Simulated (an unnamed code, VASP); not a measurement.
# The cost of calculations on Al2Te3

The system is a crystal of composition Al2Te3. A relaxation of cell and atoms at the r²SCAN level (5 atoms, 12×12×4 k mesh) finished in 40 min in VASP, with 1 MPI rank on an Intel Xeon (Emerald Rapids).

Starting cell: 5 atoms, space group P-3m1, edges of 4.007, 4.007 and 10.493 Å, angles of 90°, 90° and 120°, 29.18 Å³ per atom. Relaxation of cell and atoms, run with VASP 6.6.1. Settings: plane waves to 550 eV with PAW (Al, Te); a 12×12×4 k mesh; no spin polarisation. r²SCAN took 40 min with 1 MPI rank on an Intel Xeon (Emerald Rapids). Result: relaxed volume 29.18 Å³/atom, no gap.

The time of r²SCAN includes a first relaxation with PBE, which took 22 min.

Starting cell: 5 atoms, space group P-3m1, edges of 4.954, 4.954 and 7.703 Å, angles of 90°, 90° and 120°, 32.75 Å³ per atom. Relaxation of cell and atoms, run with the unnamed code. Settings: plane waves to 420 eV with PAW; a 6×6×4 k mesh; no spin polarisation; PBEsol. Result: relaxed volume 27.03 Å³/atom, no gap.

Each step of the r²SCAN run was launched with `mpirun -np 1 vasp_std > vasp.out`.

Each time is the wall time of a single run on a host shared with other jobs, which makes it rough. Results belong to these settings; their convergence is not shown here.
